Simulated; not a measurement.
Timings for CH3BGa: PBE0, CCSD(T) and more

CH3BGa (SMILES [BH-]1=[CH][GaH]1) has 6 atoms, and is taken here with a charge of −1 and with spin multiplicity 1. A run at the CCSD(T)/def2-SVPD level (102 basis functions) finished in 20 s, on 1 thread of an Arm Neoverse N1. Every run below took under a minute.

Neighbour distances include: Ga–C 2.24 Å, Ga–B 2.24 Å, B–C 1.35 Å, Ga–H 1.66 Å. Single points, run with an electronic-structure code. Each one ran with 1 thread of an Arm Neoverse N1.

Method   Basis                        Energy (hartree)  Correlation energy (hartree)  HOMO–LUMO gap (eV)  Wall time  Notes
PBE0     def2-TZVPD (155 functions)   −1989.24879       –                             3.77                9.3 s      also forces
MP2      def2-TZVPPD (179 functions)  −1988.00399       −0.51584                      –                   8.7 s      11 frozen orbitals
CCSD(T)  def2-SVPD (102 functions)    −1987.67202       −0.50288                      –                   20 s       11 frozen orbitals

No ratio to PBE0/def2-TZVPD is drawn for MP2/def2-TZVPPD or CCSD(T)/def2-SVPD, since the runs differ in settings.

The CCSD(T)/def2-SVPD run was launched with:
    dft run input.yaml --threads 1 --pin off --max-ram 2610MiB --events-out events.jsonl --progress --plain --runs-dir runs

Times are wall-clock times, each measured once on a shared host, where other jobs can slow it. The times of the program are those of a development build of December 2026. Unless noted, its times include a search for a lower state from other starts. The results hold for the settings shown, and need not be converged.
